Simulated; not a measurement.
# What PBE and MP2 cost for Co2N4H8

Co2N4H8 has 14 atoms, and is taken here as neutral and with spin multiplicity 5, which need not be its ground state. A run at the MP2/def2-TZVP level (262 basis functions) finished in 54 s, on 4 threads of an Arm Neoverse V1, building on an earlier run.

Neighbour distances: Co–Co 2.33 Å, Co–N 1.78 to 2.01 Å, N–H 1.03 Å. Single points, computed with an electronic-structure code. Settings: unrestricted; no search from other starts. Each one ran with 4 threads of an Arm Neoverse V1.

| Method | Basis | Energy (hartree) | Correlation energy (hartree) | Wall time | Notes |
| --- | --- | --- | --- | --- | --- |
| PBE-D4 | def2-TZVP (262 functions) | −2988.86150 | – | 13 s | started from an earlier run |
| r²SCAN-D4 | def2-TZVP (262 functions) | −2989.42018 | – | 66 s | started from an earlier run |
| HF | STO-3G (64 functions) | −2952.50822 | – | 2.0 s |  |
| BHLYP-D4 | def2-TZVP (262 functions) | −2989.29595 | – | 2.8 min | started from an earlier run |
| PBE0-D4 | def2-TZVP (262 functions) | −2988.81763 | – | 2.1 min | started from an earlier run |
| B2PLYP | def2-TZVP (262 functions) | −2988.90399 | – | 74 s | 14 frozen orbitals; started from an earlier run |
| MP2 | def2-TZVP (262 functions) | −2987.23814 | −1.89874 | 54 s | 14 frozen orbitals; started from an earlier run |

No ratio to PBE-D4/def2-TZVP is drawn for the higher levels, because of a start from an earlier run. ⟨S²⟩ of the unrestricted determinant reaches 9.65, against 6.00 for a pure spin state.

The MP2/def2-TZVP run was launched with `dft run in.yaml --threads 4 --pin off --events-out ev --progress --plain --max-ram 4787MiB`.

Each time is the wall time of a single run on a host shared with other jobs, which makes it rough. The times of the program are those of a development build of December 2026. The results hold for the settings shown, and need not be converged.
